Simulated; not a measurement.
# What LDA and CCSD(T) cost for C2H7FSi2

C2H7FSi2 (SMILES F[Si]1([SiH3])CC1) has 12 atoms, and is taken here as neutral and with spin multiplicity 1. A run at the CCSD(T)/def2-TZVPP level (275 basis functions) took 4.0 min, on 4 threads of an Arm Neoverse V1.

Neighbour distances include: Si–Si 2.32 Å, Si–F 1.60 Å, Si–C 1.83 Å, C–C 1.56 Å. Single points, run with an electronic-structure code. Each one ran with 4 threads of an Arm Neoverse V1.

| Method | Basis | Energy (hartree) | Correlation energy (hartree) | HOMO–LUMO gap (eV) | Dipole (D) | Wall time | Notes |
| --- | --- | --- | --- | --- | --- | --- | --- |
| LDA | def2-TZVPP (275 functions) | −755.64965 | – | 4.74 | – | 1.8 s |  |
| BLYP-D4 | def2-TZVPP (275 functions) | −759.32486 | – | 4.85 | – | 3.1 s |  |
| B97M-V | def2-TZVPP (275 functions) | −759.19143 | – | 5.23 | – | 13 s |  |
| r²SCAN-D4 | def2-TZVPP (275 functions) | −759.22884 | – | 5.33 | 1.23 | 7.0 s | also forces |
| HSE06-D4 | def2-TZVPP (275 functions) | −758.91628 | – | 6.08 | – | 4.5 s |  |
| PBE0-D4 | def2-TZVPP (275 functions) | −758.93925 | – | 6.85 | – | 4.1 s |  |
| r²SCANh-D4 | def2-TZVPP (275 functions) | −759.21747 | – | 6.05 | – | 7.5 s |  |
| PBE-QIDH | def2-TZVPP (275 functions) | −758.73700 | – | – | – | 8.0 s | 13 frozen orbitals |
| MP2 | def2-QZVPP (521 functions) | −758.15367 | −0.89694 | – | – | 32 s | 13 frozen orbitals |
| RPA@PBE | def2-TZVPP (275 functions) | −758.57088 | −1.40527 | – | – | 7.5 s | 13 frozen orbitals |
| CCSD(T) | def2-TZVPP (275 functions) | −758.14717 | −0.91684 | – | – | 4.0 min | 13 frozen orbitals |

On like hardware and at like settings, PBE-QIDH/def2-TZVPP took about 4.6 times as long as LDA/def2-TZVPP, RPA@PBE/def2-TZVPP about 4.3 times and CCSD(T)/def2-TZVPP about 140 times. No ratio to LDA/def2-TZVPP is drawn for r²SCAN-D4/def2-TZVPP or MP2/def2-QZVPP, since the runs differ in settings.

The CCSD(T)/def2-TZVPP run was launched with `dft run in.yaml --threads 4 --pin off --events-out ev --progress --plain --max-ram 10444MiB`.

Each time is the wall time of a single run on a shared host, where other jobs can slow it. The program was a development build of December 2026, and later builds may differ in speed. Unless noted, its times include a search for a lower state from other starts. Results belong to these settings; their convergence is not shown here.
